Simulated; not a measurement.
CH4BFMg at 6 levels of theory: results, times and hardware

CH4BFMg has 8 atoms, and is taken here as neutral and with spin multiplicity 1. A run at the CCSD(T)/def2-TZVPP level (181 basis functions) finished in 90 s, on 2 threads of an Arm Neoverse V1. Every run below took under five minutes.

Neighbour distances include: Mg–B 2.33 Å, B–F 1.34 Å, B–C 1.57 Å, Mg–H 1.72 Å. Single points, computed with an electronic-structure code. Settings: def2-TZVPP (181 functions). Each one ran with 2 threads of an Arm Neoverse V1.

Method     Energy (hartree)  Correlation energy (hartree)  HOMO–LUMO gap (eV)  Wall time  Notes
PBE-D4     −365.04610        –                             –                   2.1 s
r²SCAN-D4  −365.25096        –                             –                   4.8 s
B3LYP-D4   −365.40558        –                             –                   3.1 s
PBE0-D4    −365.07811        –                             4.81                3.1 s
ωB97M-V    −365.28837        –                             –                   11 s
CCSD(T)    −364.79665        −0.78390                      –                   90 s       4 frozen orbitals

At the same numerical settings on the same kind of machine, r²SCAN-D4 took about 2.3 times as long as PBE-D4, ωB97M-V about 5.0 times and CCSD(T) about 42 times.

The CCSD(T) run was launched with:
    dft run in.yaml --threads 2 --pin off --events-out ev --progress --plain --max-ram 4352MiB

Each time is the wall time of a single run on a shared host, where other jobs can slow it. The program was a development build of December 2026, and later builds may differ in speed. Unless noted, its times include a search for a lower state from other starts. Results belong to these settings; their convergence is not shown here.
